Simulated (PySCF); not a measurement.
# What KT3 and PBE0 cost for C6H12BP

C6H12BP (SMILES [BH3-][P+]1(CC#C)CCC1) has 20 atoms, and is taken here as neutral and with spin multiplicity 1. An NMR calculation at the PBE0/pcSseg-1 level (203 basis functions) took 38 s in PySCF, on 1 thread of an Arm Neoverse V2.

Neighbour distances include: C–P 1.84 to 1.85 Å, B–P 1.90 Å, C–C 1.21 to 1.55 Å, C–H 1.07 to 1.10 Å. NMR calculations, run with PySCF 2.14.0 (with in-house routines). Settings: pcSseg-1 (203 functions); density fitting. Hardware for each run: 1 thread of an Arm Neoverse V2.
- KT3: 47 s; mean C shielding 143.5 ppm, mean H shielding 29.26 ppm, HOMO–LUMO gap 6.05 eV
- PBE0 (continuum solvent, chloroform): 38 s; mean C shielding 143.4 ppm, mean H shielding 29.23 ppm, HOMO–LUMO gap 8.26 eV

No cost ratio is given, since the runs differ in settings.

Each time is the wall time of a single run on a host shared with other jobs, which makes it rough. The results hold for the settings shown, and need not be converged.
